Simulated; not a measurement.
# What PBEsol and HSE06 cost for Ca33F64

The system is a supercell of composition Ca33F64 with a charge of +2 per cell. A run at the HSE06 level (97 atoms, 1×1×1 shifted k mesh) took 65 s, on one NVIDIA H100 GPU and 4 threads of an AMD EPYC 7R13 (Zen 3). Every run below took under five minutes.

Cell: 97 atoms, edges of 10.843 Å, angles of 90°, 13.14 Å³ per atom. Single point with forces, populations and analysis of states, run with an electronic-structure code. Settings: plane waves to 420 eV with PAW; a 1×1×1 shifted k mesh; no spin polarisation; symmetry off. HSE06 took 65 s on one NVIDIA H100 GPU and 4 threads of an AMD EPYC 7R13 (Zen 3). Result: gap 9.63 eV, largest force 0.012 eV/Å.

Starting cell: 97 atoms, edges of 10.843 Å, angles of 90°, 13.14 Å³ per atom. Its atoms' positions may differ from those above. Relaxation of the atoms, computed with an electronic-structure code. Further output: populations. Settings: plane waves to 420 eV with PAW; a 1×1×1 shifted k mesh; no spin polarisation; symmetry off. PBEsol took 11 s on one NVIDIA H100 GPU and 4 threads of an AMD EPYC 7R13 (Zen 3). Result: gap 7.21 eV.

The HSE06 run was launched with `dft run in.yaml --threads 4 --pin off --max-ram 42750MiB --runs-dir r --events-out ev --progress --plain --backend cuda --devices 0, --max-vram 37GiB`.

Each time is the wall time of a single run on a host shared with other jobs, which makes it rough. Other jobs may have used the GPU too. The program was a development build of December 2026, and later builds may differ in speed. Gaps lie between the cell's highest filled and lowest empty level on the k mesh. The results hold for the settings shown, and need not be converged.
